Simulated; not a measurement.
How long does r²SCAN take for In9Ga?

In9Ga has 10 atoms, and is taken here as neutral and with spin multiplicity 3, which need not be its ground state. A run at the r²SCAN-D4/def2-SVP level (266 basis functions) took 88 s, on 4 threads of an Arm Neoverse V2, building on an earlier run. Every run below took under five minutes.

Neighbour distances: In–In 2.91 to 3.32 Å, In–Ga 2.74 to 3.04 Å. Single points, run with an electronic-structure code. Settings: def2-SVP (266 functions); unrestricted; no search from other starts; core potential. Hardware for each run: 4 threads of an Arm Neoverse V2.

Method     Energy (hartree)  Wall time  Notes
PBE-D4     −3635.93896       35 s
r²SCAN-D4  −3636.77795       88 s       started from an earlier run

No cost ratio is given, since the runs differ in settings.

The r²SCAN-D4 run was launched with:
    dft run in.yaml --threads 4 --pin off --events-out ev --progress --plain --max-ram 6963MiB

Times are wall-clock times, each measured once on a host shared with other jobs, which makes it rough. The program was a development build of December 2026, and later builds may differ in speed. Results belong to these settings; their convergence is not shown here.
